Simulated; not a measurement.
# Timings for Sn2H6OF: r²SCAN, CCSD(T) and more

Sn2H6OF (SMILES [OH2+][SnH2][SnH2][F]) has 10 atoms, and is taken here with a charge of +1 and with spin multiplicity 1. A run at the CCSD(T)/def2-SVP level (110 basis functions) needed 20 s, on 2 threads of an Intel Xeon Platinum 8259CL (Cascade Lake). Every run below took under a minute.

Neighbour distances include: Sn–Sn 2.82 Å, Sn–F 2.01 Å, Sn–O 2.18 Å, Sn–H 1.70 Å. Single points, computed with an electronic-structure code. Settings: core potential. Each run used 2 threads of an Intel Xeon Platinum 8259CL (Cascade Lake).

| Method | Basis | Energy (hartree) | Correlation energy (hartree) | HOMO–LUMO gap (eV) | Wall time | Notes |
| --- | --- | --- | --- | --- | --- | --- |
| PBE0 | def2-TZVPD (246 functions) | −606.97061 | – | 6.19 | 13 s | also forces |
| MP2 | def2-TZVPP (246 functions) | −605.53076 | −1.15097 | – | 9.6 s | 10 frozen orbitals |
| CCSD(T) | def2-SVP (110 functions) | −604.80036 | −0.66171 | – | 20 s | 10 frozen orbitals |

No ratio to PBE0/def2-TZVPD is drawn for MP2/def2-TZVPP or CCSD(T)/def2-SVP, since the runs differ in settings.

Another geometry was used too. Neighbour distances include: Sn–Sn 2.90 Å, Sn–F 1.96 Å, Sn–O 2.38 Å, Sn–H 1.73 to 1.75 Å. Single point, run with an electronic-structure code. Settings: def2-SVP (110 functions); no search from other starts; core potential. r²SCAN-D4 took 2.1 s on 2 threads of an Intel Xeon Platinum 8259CL (Cascade Lake). Result: energy −606.96367 hartree, HOMO–LUMO gap 4.32 eV.

The CCSD(T)/def2-SVP run was launched with `dft run input.yaml --threads 2 --pin off --max-ram 4350MiB --events-out events.jsonl --progress --plain --runs-dir runs`.

Times are wall-clock times, each measured once on a host shared with other jobs, which makes it rough. The program was a development build of December 2026, and later builds may differ in speed. Unless noted, its times include a search for a lower state from other starts. Results belong to these settings; their convergence is not shown here.
